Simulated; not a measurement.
# Ge9H16 at 2 levels of theory: results, times and hardware

Ge9H16 has 25 atoms, and is taken here as neutral and with spin multiplicity 3, which need not be its ground state. A run at the PBE0-D4/def2-TZVP level (528 basis functions) took 21 s, on one NVIDIA H100 GPU and 2 threads of an AMD EPYC 7R13 (Zen 3). Every run below took under a minute.

Neighbour distances: Ge–Ge 2.43 Å, Ge–H 1.54 to 1.55 Å. Single points, computed with an electronic-structure code. Settings: def2-TZVP (528 functions); unrestricted; no search from other starts; density fitting. Each one ran with one NVIDIA H100 GPU and 2 threads of an AMD EPYC 7R13 (Zen 3).
- PBE-D4 (started from an earlier run): 15 s; energy −18699.78505 hartree
- PBE0-D4: 21 s; energy −18700.27387 hartree

No ratio is drawn from the two times, since the runs differ in settings. A busy host probably lengthened the run of PBE0-D4.

The PBE0-D4 run was launched with `dft run in.yaml --threads 2 --pin off --events-out ev --progress --plain --max-ram 32768MiB --backend cuda --devices 0, --max-vram 18GiB`.

Each time is the wall time of a single run on a shared host, where other jobs can slow it. Other jobs may have used the GPU too. The times of the program are those of a development build of December 2026. Results belong to these settings; their convergence is not shown here.
